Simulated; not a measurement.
# What PBE and HSE06 cost for BeBr2

The system is a crystal of composition BeBr2. A run at the HSE06 level (6 atoms, 6×6×2 k mesh) took 17 s, on 4 threads of an Arm Neoverse V2. Every run below took under five minutes.

Cell: 6 atoms, space group P6_3/mmc, edges of 3.430, 3.430 and 12.887 Å, angles of 90°, 90° and 120°, 21.89 Å³ per atom. Single points with forces and stress, computed with an electronic-structure code. Settings: plane waves to 420 eV with PAW; a 6×6×2 k mesh; no spin polarisation. Each one ran with 4 threads of an Arm Neoverse V2.

| Method | Gap (eV) | Pressure (GPa) | Largest force (eV/Å) | Wall time |
| --- | --- | --- | --- | --- |
| PBE | 2.87 | 1.3 | 0.056 | 0.63 s |
| HSE06 | 3.86 | 0.1 | 0.206 | 17 s |

No cost ratio is given, because of a very short run. From PBE to HSE06 the gap goes from 2.87 to 3.86 eV.

Starting cell: 6 atoms, space group P6_3/mmc, edges of 3.403, 3.403 and 13.395 Å, angles of 90°, 90° and 120°, 22.39 Å³ per atom. Relaxation of cell and atoms, computed with an electronic-structure code. Further output: fields on a grid. Settings: plane waves to 500 eV with PAW; a 12×12×2 k mesh; no spin polarisation. r²SCAN+rVV10 took 65 s on 2 threads of an Arm Neoverse V1. Result: relaxed volume 21.87 Å³/atom, gap 3.32 eV.

The HSE06 run was launched with `dft run input.yaml --threads 4 --pin off --max-ram 4608MiB --backend cpu --events-out ev --progress --plain --runs-dir out`.

Each time is the wall time of a single run on a host shared with other jobs, which makes it rough. The times of the program are those of a development build of December 2026. Gaps are read on the k mesh, which can miss the band edges. Results belong to these settings; their convergence is not shown here.
